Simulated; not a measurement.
# Ni2O2 at 3 levels of theory: results, times and hardware

Ni2O2 has 4 atoms, and is taken here as neutral and with spin multiplicity 3, which need not be its ground state. A run at the PBE0-D4/def2-TZVP level (152 basis functions) took 20 s, on 4 threads of an Arm Neoverse V1.

Neighbour distances: Ni–Ni 2.53 Å, Ni–O 1.67 to 1.89 Å. Single points, computed with an electronic-structure code. Settings: def2-TZVP (152 functions); unrestricted; no search from other starts. Hardware for each run: 4 threads of an Arm Neoverse V1.
- PBE-D4 (started from an earlier run): 8.5 s; energy −3166.56341 hartree
- r²SCAN-D4 (started from an earlier run): 25 s; energy −3167.06372 hartree
- PBE0-D4: 20 s; energy −3166.48206 hartree

No ratio to PBE-D4 is drawn for r²SCAN-D4 or PBE0-D4, because of different settings or a start from an earlier run. ⟨S²⟩ of the unrestricted determinant reaches 2.44, against 2.00 for a pure spin state.

The PBE0-D4 run was launched with `dft run in.yaml --threads 4 --pin off --events-out ev --progress --plain --max-ram 3916MiB`.

Times are wall-clock times, each measured once on a shared host, where other jobs can slow it. The times of the program are those of a development build of December 2026. The results hold for the settings shown, and need not be converged.
